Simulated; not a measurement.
# Timings for FeSO3: PBE, PBE0 and more

FeSO3 has 5 atoms, and is taken here with a charge of +1 and with spin multiplicity 2. A run at the PBE0-D4/def2-TZVP level (175 basis functions) took 13 s, on 4 threads of an Arm Neoverse V1, building on an earlier run.

Neighbour distances: Fe–S 2.01 Å, Fe–O 1.57 Å. Single points, run with an electronic-structure code. Settings: def2-TZVP (175 functions); unrestricted; no search from other starts; started from an earlier run. Hardware for each run: 4 threads of an Arm Neoverse V1.
- PBE-D4: 8.0 s; energy −1886.64915 hartree
- r²SCAN-D4: 75 s; energy −1887.07118 hartree
- PBE0-D4: 13 s; energy −1886.51078 hartree

No ratio to PBE-D4 is drawn for r²SCAN-D4 or PBE0-D4, because of a start from an earlier run. ⟨S²⟩ of the unrestricted determinant reaches 2.24, against 0.75 for a pure spin state.

The PBE0-D4 run was launched with `dft run in.yaml --threads 4 --pin off --events-out ev --progress --plain --max-ram 3916MiB`.

Each time is the wall time of a single run on a shared host, where other jobs can slow it. The times of the program are those of a development build of December 2026. The results hold for the settings shown, and need not be converged.
